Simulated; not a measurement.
# The cost of calculations on CH2AlNO

CH2AlNO has 6 atoms, and is taken here with a charge of −1 and with spin multiplicity 2. A run at the B3LYP/6-31G* level (68 basis functions) finished in 7.2 s, on 1 thread of an Arm Neoverse V2. Every run below took under ten seconds.

Neighbour distances: Al–N 1.77 Å, C–O 1.17 Å, C–N 1.20 Å, Al–H 1.58 Å. Single points, run with an electronic-structure code. Settings: unrestricted. Each one ran with 1 thread of an Arm Neoverse V2.
- HF (3-21G, 44 functions): 0.52 s; energy −408.01627 hartree
- B3LYP (6-31G*, 68 functions): 7.2 s; energy −411.75569 hartree

No ratio is drawn from the two times, since the runs differ in settings. The highest filled level lies above zero in at least one run, where the extra charge is then held only by the finite basis.

The B3LYP/6-31G* run was launched with `dft run input.yaml --threads 1 --pin off --max-ram 2610MiB --events-out events.jsonl --progress --plain --runs-dir runs`.

Each time is the wall time of a single run on a host shared with other jobs, which makes it rough. The program was a development build of December 2026, and later builds may differ in speed. Unless noted, its times include a search for a lower state from other starts. The results hold for the settings shown, and need not be converged.
